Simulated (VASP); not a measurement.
# BeCu15O8: results and run times by method

The system is a supercell of composition BeCu15O8 with a charge of +1 per cell. A run at the r²SCAN level (24 atoms, 3×3×3 k mesh) finished in 21 min in VASP, with 1 MPI rank on an Intel Xeon Platinum 8488C (Sapphire Rapids).

Cell: 24 atoms, edges of 7.379 Å, angles of 109.5°, 12.88 Å³ per atom. Single points with forces and stress, run with VASP 6.6.1. Settings: a 3×3×3 k mesh; no spin polarisation.
- PBE (plane waves to 520 eV with PAW (Be, Cu, O)): 7.6 min with 1 MPI rank on an Intel Xeon; largest force 0.110 eV/Å
- r²SCAN (plane waves to 580 eV with PAW (Be, Cu, O); also field gradients): 21 min with 1 MPI rank on an Intel Xeon Platinum 8488C (Sapphire Rapids); largest force 0.243 eV/Å

No ratio is drawn from the two times, since the runs differ in hardware and settings. The time of r²SCAN includes a first step with PBE, which took 7.0 min.

Each step of the r²SCAN run was launched with `mpirun -np 1 vasp_std > vasp.out`.

Each time is the wall time of a single run on a host shared with other jobs, which makes it rough. Results belong to these settings; their convergence is not shown here.
